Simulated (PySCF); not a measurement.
# C7H19NSi at 2 levels of theory: results, times and hardware

C7H19NSi (SMILES CC(C)C(C)[SiH2]N(C)C) has 28 atoms, and is taken here as neutral and with spin multiplicity 1. An NMR calculation at the B3LYP/pcSseg-1 level (255 basis functions) finished in 2.7 min in PySCF, on 1 thread of an Intel Xeon at 2.5 GHz. Every run below took under five minutes.

Neighbour distances include: Si–N 1.74 Å, Si–C 1.90 Å, C–N 1.44 Å, C–C 1.53 to 1.54 Å. NMR calculations, run with PySCF 2.14.0 (with in-house routines). Settings: pcSseg-1 (255 functions); density fitting. Each run used 1 thread of an Intel Xeon at 2.5 GHz.

| Method | Mean C shielding (ppm) | Mean H shielding (ppm) | HOMO–LUMO gap (eV) | Wall time | Notes |
| --- | --- | --- | --- | --- | --- |
| B3LYP | 152.8 | 29.56 | 6.74 | 2.7 min |  |
| PBE0 | 158.9 | 29.46 | 7.20 | 2.9 min | also field gradients |

No cost ratio is given, since the runs differ in settings.

Times are wall-clock times, each measured once on a host shared with other jobs, which makes it rough. The results hold for the settings shown, and need not be converged.
